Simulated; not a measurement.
# What HF and r²SCAN cost for LiAlSi2H3

LiAlSi2H3 has 7 atoms, and is taken here with a charge of −1 and with spin multiplicity 3, which need not be its ground state. A run at the r²SCAN-D4/def2-SVPD level (108 basis functions) finished in 7.2 s, on 2 threads of an Arm Neoverse V1.

Neighbour distances: Si–Si 2.19 Å, Al–Si 2.40 Å, Li–Al 2.42 Å. No bond of normal length joins LiAlSi2, H, H and H, which come within 2.12 Å. Single points, computed with an electronic-structure code. Settings: unrestricted. Hardware for each run: 2 threads of an Arm Neoverse V1.

| Method | Basis | Energy (hartree) | Wall time | Notes |
| --- | --- | --- | --- | --- |
| r²SCAN-D4 | def2-SVPD (108 functions) | −830.19597 | 7.2 s | no search from other starts |
| HF | STO-3G (35 functions) | −818.77592 | 2.0 s |  |

No ratio is drawn from the two times, since the runs differ in settings. ⟨S²⟩ of the unrestricted determinant reaches 2.48, against 2.00 for a pure spin state.

The r²SCAN-D4/def2-SVPD run was launched with `dft run input.yaml --threads 2 --pin off --max-ram 4350MiB --events-out events.jsonl --progress --plain --runs-dir runs`.

Each time is the wall time of a single run on a shared host, where other jobs can slow it. The program was a development build of December 2026, and later builds may differ in speed. Unless noted, its times include a search for a lower state from other starts. Results belong to these settings; their convergence is not shown here.
